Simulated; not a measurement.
WH8SO: results and run times by method

WH8SO has 11 atoms, and is taken here as neutral and with spin multiplicity 1. A geometry optimisation at the PBE0-D4/def2-SVP level (104 basis functions) needed 83 s, on 2 threads of an Intel Xeon Platinum 8259CL (Cascade Lake).

Neighbour distances at the start include: W–S 2.40 Å, W–O 1.84 Å, W–H 1.68 to 1.69 Å, S–H 1.35 Å. No bond of normal length joins WH6SO and H2, which come within 2.40 Å. Geometry optimisation, run with an electronic-structure code. Settings: def2-SVP (104 functions); core potential. PBE0-D4 took 83 s on 2 threads of an Intel Xeon Platinum 8259CL (Cascade Lake). Result: energy −544.87656 hartree, dipole 1.67 D.

Neighbour distances at the start include: W–S 2.41 Å, W–O 1.85 Å, W–H 1.69 to 1.70 Å, S–H 1.37 Å. No bond of normal length joins WH6SO and H2, which come within 2.39 Å. Geometry optimisation, run with an electronic-structure code. Settings: def2-SVP (104 functions); core potential. PBE took 46 s on 2 threads of an Arm Neoverse V2. Result: energy −544.89334 hartree, dipole 1.61 D.

The PBE0-D4 run was launched with:
    dft run input.yaml --threads 2 --pin off --max-ram 3072MiB --backend cpu --events-out ev --progress --plain --runs-dir out

Times are wall-clock times, each measured once on a shared host, where other jobs can slow it. The program was a development build of December 2026, and later builds may differ in speed. Unless noted, its times include a search for a lower state from other starts. The results hold for the settings shown, and need not be converged.
